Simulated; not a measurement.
# How long does r²SCAN take for C4H7ClF2?

C4H7ClF2 (SMILES CC(F)C(Cl)CF) has 14 atoms, and is taken here as neutral and with spin multiplicity 1. A run at the r²SCAN-D4/def2-SVP level (137 basis functions) finished in 2.1 s, on 4 threads of an Arm Neoverse V1. Every run below took under ten seconds.

Neighbour distances: C–Cl 1.79 Å, C–F 1.37 to 1.38 Å, C–C 1.52 to 1.53 Å, C–H 1.09 to 1.10 Å. Single points, run with an electronic-structure code. Each run used 4 threads of an Arm Neoverse V1.
- r²SCAN-D4 (def2-SVP, 137 functions; no search from other starts): 2.1 s; energy −815.89857 hartree
- HF (STO-3G, 46 functions): 0.20 s; energy −804.35771 hartree

No ratio is drawn from the two times, since the runs differ in settings.

The r²SCAN-D4/def2-SVP run was launched with `dft run input.yaml --threads 4 --pin off --max-ram 7830MiB --events-out events.jsonl --progress --plain --runs-dir runs`.

Each time is the wall time of a single run on a shared host, where other jobs can slow it. The times of the program are those of a development build of December 2026. Unless noted, its times include a search for a lower state from other starts. The results hold for the settings shown, and need not be converged.
